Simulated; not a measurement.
# What LDA and B3LYP5 cost for CH5B2F

CH5B2F has 9 atoms, and is taken here with a charge of +1 and with spin multiplicity 2. A run at the B3LYP5/def2-SVPD level (123 basis functions) took 3.9 s, on 2 threads of an Arm Neoverse V2.

Neighbour distances: B–F 1.32 Å, B–C 1.55 to 1.56 Å, C–H 1.09 to 1.10 Å, B–H 1.20 Å. Single points with forces, run with an electronic-structure code. Each one ran with 2 threads of an Arm Neoverse V2.
- LDA (6-31G*, 66 functions; restricted open-shell): 4.2 s; energy −188.67493 hartree
- B3LYP5 (def2-SVPD, 123 functions; unrestricted): 3.9 s; energy −190.04681 hartree

No cost ratio is given, since the runs differ in settings.

The B3LYP5/def2-SVPD run was launched with `dft run in.yaml --threads 2 --pin off --events-out ev --progress --plain --max-ram 4352MiB`.

Each time is the wall time of a single run on a shared host, where other jobs can slow it. The program was a development build of December 2026, and later builds may differ in speed. Unless noted, its times include a search for a lower state from other starts. Results belong to these settings; their convergence is not shown here.
